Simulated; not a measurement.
Ti2SnTe2: results and run times by method

The system is a crystal of composition Ti2SnTe2. A run at the r²SCAN level (5 atoms, 12×12×4 k mesh) needed 71 s, on 1 thread of an Arm Neoverse V1. Every run below took under five minutes.

Cell: 5 atoms, space group P-6m2, edges of 3.884, 3.884 and 10.565 Å, angles of 90°, 90° and 120°, 27.61 Å³ per atom. Single points with forces and stress, computed with an electronic-structure code. Settings: a 12×12×4 k mesh; no spin polarisation. Each one ran with 1 thread of an Arm Neoverse V1.

Method  Basis        Gap (eV)  Pressure (GPa)  Largest force (eV/Å)  Wall time  Notes
PBE     PAW, 420 eV  none      0.0             0.002                 3.2 min    also bands on a path, DOS, Bader charges, populations and fields on a grid
r²SCAN  PAW, 500 eV  none      −0.5            0.120                 71 s

No ratio is drawn from the two times, since the runs differ in settings.

The r²SCAN run was launched with:
    dft run input.yaml --threads 1 --pin off --max-ram 2560MiB --backend cpu --events-out ev --progress --plain --runs-dir out

Times are wall-clock times, each measured once on a shared host, where other jobs can slow it. The program was a development build of December 2026, and later builds may differ in speed. The results hold for the settings shown, and need not be converged.
